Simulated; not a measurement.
# SnSi2S: results and run times by method

SnSi2S (SMILES [S+]#[Si][Si]#[Sn]) has 4 atoms, and is taken here with a charge of +1 and with spin multiplicity 2. A run at the r²SCAN-D4/def2-SVP level (80 basis functions) finished in 9.6 s, on 1 thread of an Arm Neoverse V2. Every run below took under a minute.

Neighbour distances: Sn–Si 2.61 Å, Si–S 1.99 Å, Si–Si 2.31 Å. Single points, computed with an electronic-structure code. Settings: unrestricted. Each run used 1 thread of an Arm Neoverse V2.

| Method | Basis | Energy (hartree) | Wall time | Notes |
| --- | --- | --- | --- | --- |
| r²SCAN-D4 | def2-SVP (80 functions) | −1190.88480 | 9.6 s | no search from other starts; core potential |
| HF | STO-3G (54 functions) | −6927.44217 | 27 s |  |

No cost ratio is given, since the runs differ in settings. ⟨S²⟩ of the unrestricted determinant reaches 1.91, against 0.75 for a pure spin state.

The r²SCAN-D4/def2-SVP run was launched with `dft run input.yaml --threads 1 --pin off --max-ram 2610MiB --events-out events.jsonl --progress --plain --runs-dir runs`.

Times are wall-clock times, each measured once on a shared host, where other jobs can slow it. The times of the program are those of a development build of December 2026. Unless noted, its times include a search for a lower state from other starts. Results belong to these settings; their convergence is not shown here.
